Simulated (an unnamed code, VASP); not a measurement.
How long does PBE0 take for AsO?

The system is a periodic cell of composition AsO. A run at the PBE0 level (2 atoms, 5×5×4 k mesh) finished in 7.2 min in VASP, with 1 MPI rank on an Intel Xeon.

Cell: 2 atoms, edges of 2.990, 2.990 and 3.368 Å, angles of 90°, 90° and 90.4°, 15.06 Å³ per atom. Single point with forces and stress, run with VASP 6.6.1. Settings: plane waves to 520 eV with PAW (As, O); a 5×5×4 k mesh; no spin polarisation. PBE0 took 7.2 min with 1 MPI rank on an Intel Xeon. Result: no gap, pressure −24.9 GPa.

The time of PBE0 includes a first step with PBE, which took 5.5 s.

The cell is the same as above. Single point with forces and stress, computed with the unnamed code. Settings: all-electron LAPW; a 9×9×8 k mesh; no spin polarisation. PBE result: no gap, pressure −17.7 GPa.

Each step of the PBE0 run was launched with:
    mpirun -np 1 vasp_std > vasp.out

Times are wall-clock times, each measured once on a shared host, where other jobs can slow it. The 5×5×4 mesh is coarse, and a denser one would cost more. Results belong to these settings; their convergence is not shown here.
